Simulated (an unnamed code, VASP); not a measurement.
# The cost of calculations on Al32CHO47

The system is a supercell of composition Al32CHO47 with a charge of +1 per cell. A run at the HSE06 level (81 atoms, 1×1×1 k mesh) needed 9.1 min in VASP, on one NVIDIA H100 GPU and 4 MPI ranks on an AMD EPYC 7R13 (Zen 3).

Cell: 81 atoms, edges of 10.361 Å, angles of 55.3°, 8.65 Å³ per atom. Single points with forces and stress, run with VASP 6.6.1. Settings: a 1×1×1 k mesh; no spin polarisation.
- PBE (plane waves to 520 eV with PAW (Al, C, H, O); also fields on a grid): 5.3 min with 1 MPI rank on an AMD EPYC (Zen 5); largest force 0.060 eV/Å
- r²SCAN (plane waves to 580 eV with PAW (Al, C, H, O); also fields on a grid): 22 min with 1 MPI rank on an Intel Xeon; largest force 0.296 eV/Å
- HSE06 (plane waves to 520 eV with PAW (Al, C, H, O); PRECFOCK = Fast): 9.1 min on one NVIDIA H100 GPU and 4 MPI ranks on an AMD EPYC 7R13 (Zen 3); largest force 0.429 eV/Å

No ratio to PBE is drawn for r²SCAN or HSE06, since the runs differ in hardware and settings. The times of r²SCAN and HSE06 include a first step with PBE, which took 7.0 min and 2.7 min.

The cell is the same as above. Single points with forces, computed with the unnamed code. Settings: a 1×1×1 k mesh; no spin polarisation. Each run used 8 threads of an Arm Neoverse V1.
- PBE (plane waves to 420 eV with PAW (an earlier set); started from an earlier run): gap 1.23 eV, largest force 0.031 eV/Å
- r²SCAN (plane waves to 500 eV with PAW (an earlier set)): gap 1.68 eV, largest force 0.344 eV/Å
- HSE06 (plane waves to 420 eV with PAW (an earlier set); started from an earlier run; also populations and analysis of states): gap 2.77 eV, largest force 0.480 eV/Å

No ratio to PBE is drawn for r²SCAN or HSE06, since the runs differ in settings. From PBE to HSE06 the gap goes from 1.23 to 2.77 eV.

Each step of the HSE06 (VASP) run was launched with `mpirun -np 4 vasp_gam > vasp.out`.

Each time is the wall time of a single run on a host shared with other jobs, which makes it rough. Other jobs may have used the GPU too. The unnamed code was a development build of December 2026. Gaps lie between the cell's highest filled and lowest empty level on the k mesh. The 1×1×1 mesh is coarse, and a denser one would cost more. The results hold for the settings shown, and need not be converged.
